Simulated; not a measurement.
# C11H21AuS at 2 levels of theory: results, times and hardware

C11H21AuS has 34 atoms, and is taken here with a charge of −1 and with spin multiplicity 2. A run at the PBE0-D4/def2-SVP level (309 basis functions) took 29 s, on 4 threads of an Arm Neoverse V2. Every run below took under a minute.

Neighbour distances: Au–S 2.27 Å, C–S 1.83 Å, C–C 1.34 to 1.54 Å, C–H 1.10 to 1.11 Å. Single points, run with an electronic-structure code. Settings: def2-SVP (309 functions); unrestricted; no search from other starts; core potential. Each run used 4 threads of an Arm Neoverse V2.
- PBE-D4 (started from an earlier run): 18 s; energy −964.63634 hartree
- PBE0-D4: 29 s; energy −964.70098 hartree

No ratio is drawn from the two times, since the runs differ in settings. The highest filled level lies above zero in at least one run, where the extra charge is then held only by the finite basis.

The PBE0-D4 run was launched with `dft run in.yaml --threads 4 --pin off --events-out ev --progress --plain --max-ram 6963MiB`.

Times are wall-clock times, each measured once on a shared host, where other jobs can slow it. The times of the program are those of a development build of December 2026. Results belong to these settings; their convergence is not shown here.
